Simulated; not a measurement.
# The cost of calculations on BaHfO3

The system is a periodic cell of composition BaHfO3. A run at the HSE06 level (40 atoms, 1×1×1 k mesh) finished in 13 s, on one NVIDIA GB300 GPU and 8 threads of an Arm Neoverse V2. Every run below took under a minute.

Cell: 40 atoms, edges of 8.314 Å, angles of 90°, 14.37 Å³ per atom. Single point with forces, populations and analysis of states, computed with an electronic-structure code. Settings: plane waves to 420 eV with PAW; a 1×1×1 k mesh; no spin polarisation. HSE06 took 13 s on one NVIDIA GB300 GPU and 8 threads of an Arm Neoverse V2. Result: gap 5.06 eV, largest force 0.012 eV/Å.

Starting cell: 40 atoms, edges of 8.311 Å, angles of 90°, 14.35 Å³ per atom. Relaxation of the atoms and part of the cell, run with an electronic-structure code. Further output: populations. Settings: plane waves to 420 eV with PAW; a 1×1×1 shifted k mesh; no spin polarisation; symmetry off. PBEsol took 5.1 s on one NVIDIA GB300 GPU and 8 threads of an Arm Neoverse V2. Result: relaxed volume 14.37 Å³/atom, gap 4.42 eV.

Times are wall-clock times, each measured once on a host shared with other jobs, which makes it rough. Other jobs may have used the GPU too. The times of the program are those of a development build of December 2026. Gaps are read on the k mesh, which can miss the band edges. The 1×1×1 mesh is coarse, and a denser one would cost more. Results belong to these settings; their convergence is not shown here.
